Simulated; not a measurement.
# Ga32N33: results and run times by method

The system is a supercell of composition Ga32N33. A run at the HSE06 level (65 atoms, 1×1×1 shifted k mesh) took 51 s, on one NVIDIA GB300 GPU and 8 threads of an Arm Neoverse V2.

Cell: 65 atoms, edges of 8.996 Å, angles of 90°, 11.20 Å³ per atom. Single point with forces, populations and analysis of states, run with an electronic-structure code. Settings: plane waves to 420 eV with PAW; a 1×1×1 shifted k mesh; spin-polarised; symmetry off. HSE06 took 51 s on one NVIDIA GB300 GPU and 8 threads of an Arm Neoverse V2. Result: gap 1.88 eV, largest force 0.378 eV/Å, net moment 1.00 μB.

Starting cell: 65 atoms, edges of 8.996 Å, angles of 90°, 11.20 Å³ per atom. Its atoms' positions may differ from those above. Relaxation of the atoms, computed with an electronic-structure code. Further output: populations. Settings: plane waves to 420 eV with PAW; a 1×1×1 shifted k mesh; spin-polarised; symmetry off. PBEsol took 22 s on one NVIDIA GB300 GPU and 8 threads of an Arm Neoverse V2. Result: gap 0.37 eV, net moment 1.00 μB.

The HSE06 run was launched with `dft run in.yaml --threads 8 --pin off --max-ram 118750MiB --runs-dir r --events-out ev --progress --plain --backend cuda --devices 0,`.

Times are wall-clock times, each measured once on a host shared with other jobs, which makes it rough. Other jobs may have used the GPU too. The times of the program are those of a development build of December 2026. With spin, its times can include a search for a lower state. Gaps lie between the cell's highest filled and lowest empty level on the k mesh. The 1×1×1 mesh is coarse, and a denser one would cost more. The results hold for the settings shown, and need not be converged.
